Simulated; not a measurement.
# How long does r²SCAN take for TaC?

The system is a crystal of composition TaC. A relaxation of the atoms and part of the cell at the r²SCAN level (2 atoms, 12×12×14 k mesh) finished in 39 s, on 2 threads of an Intel Xeon Platinum 8375C (Ice Lake). Every run below took under five minutes.

Starting cell: 4 atoms, space group R-3m, edges of 5.495 Å, angles of 38.4°, 14.37 Å³ per atom. Relaxation of cell and atoms, run with an electronic-structure code. Further output: fields on a grid. Settings: plane waves to 420 eV with PAW; an 18×18×18 k mesh; no spin polarisation. PBE took 2.1 min on 1 thread of an Intel Xeon 6975P-C (Granite Rapids). Result: relaxed volume 14.41 Å³/atom, no gap.

Starting cell: 2 atoms, space group R-3m, edges of 3.200, 3.200 and 3.135 Å, angles of 90°, 59.3° and 120°, 11.23 Å³ per atom. Relaxation of the atoms and part of the cell, run with an electronic-structure code. Settings: plane waves to 500 eV with PAW; a 12×12×14 k mesh; no spin polarisation. r²SCAN took 39 s on 2 threads of an Intel Xeon Platinum 8375C (Ice Lake). Result: relaxed volume 11.31 Å³/atom, no gap.

The r²SCAN run was launched with `dft run input.yaml --threads 2 --pin off --max-ram 5120MiB --backend cpu --events-out ev --progress --plain --runs-dir out`.

Each time is the wall time of a single run on a host shared with other jobs, which makes it rough. The program was a development build of December 2026, and later builds may differ in speed. The results hold for the settings shown, and need not be converged.
